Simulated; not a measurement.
The cost of calculations on CH11Ge2NSi

CH11Ge2NSi (SMILES C[NH][GeH]([SiH3])[GeH3]) has 16 atoms, and is taken here as neutral and with spin multiplicity 1. A run at the r²SCAN-D4/def2-SVP level (165 basis functions) needed 2.5 s, on 4 threads of an Arm Neoverse V2.

Neighbour distances include: Ge–Ge 2.44 Å, Ge–Si 2.35 Å, Ge–N 1.84 Å, C–N 1.45 Å. Single points, computed with an electronic-structure code. Each one ran with 4 threads of an Arm Neoverse V2.

Method     Basis                     Energy (hartree)  Wall time  Notes
r²SCAN-D4  def2-SVP (165 functions)  −4542.18620       2.5 s      no search from other starts
HF         STO-3G (66 functions)     −4486.73624       0.32 s

No cost ratio is given, since the runs differ in settings.

The r²SCAN-D4/def2-SVP run was launched with:
    dft run input.yaml --threads 4 --pin off --max-ram 7830MiB --events-out events.jsonl --progress --plain --runs-dir runs

Times are wall-clock times, each measured once on a shared host, where other jobs can slow it. The program was a development build of December 2026, and later builds may differ in speed. Unless noted, its times include a search for a lower state from other starts. Results belong to these settings; their convergence is not shown here.
